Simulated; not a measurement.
# How long does CCSD(T) take for C4H3N3S?

C4H3N3S (SMILES c1nsc2c[nH]nc12) has 11 atoms, and is taken here as neutral and with spin multiplicity 1. A run at the CCSD(T)/def2-SVP level (131 basis functions) took 36 s, on 2 threads of an Arm Neoverse V1. Every run below took under a minute.

Neighbour distances include: N–S 1.71 Å, C–S 1.74 Å, N–N 1.34 Å, C–N 1.32 to 1.38 Å. Single points, computed with an electronic-structure code. Each one ran with 2 threads of an Arm Neoverse V1.

| Method | Basis | Energy (hartree) | Correlation energy (hartree) | Wall time | Notes |
| --- | --- | --- | --- | --- | --- |
| MP2 | def2-TZVPP (301 functions) | −715.55616 | −1.40599 | 17 s | 12 frozen orbitals |
| CCSD(T) | def2-SVP (131 functions) | −714.86733 | −1.22133 | 36 s | 12 frozen orbitals |

No ratio is drawn from the two times, since the runs differ in settings.

Another geometry was used too. Neighbour distances include: N–S 1.66 Å, C–S 1.73 Å, N–N 1.33 Å, C–N 1.30 to 1.36 Å. Single point, run with an electronic-structure code. Settings: def2-SVP (131 functions); no search from other starts. r²SCAN-D4 took 2.8 s on 2 threads of an Arm Neoverse V1. Result: energy −716.07507 hartree, HOMO–LUMO gap 3.97 eV.

The CCSD(T)/def2-SVP run was launched with `dft run input.yaml --threads 2 --pin off --max-ram 5220MiB --events-out events.jsonl --progress --plain --runs-dir runs`.

Times are wall-clock times, each measured once on a host shared with other jobs, which makes it rough. The times of the program are those of a development build of December 2026. Unless noted, its times include a search for a lower state from other starts. The results hold for the settings shown, and need not be converged.
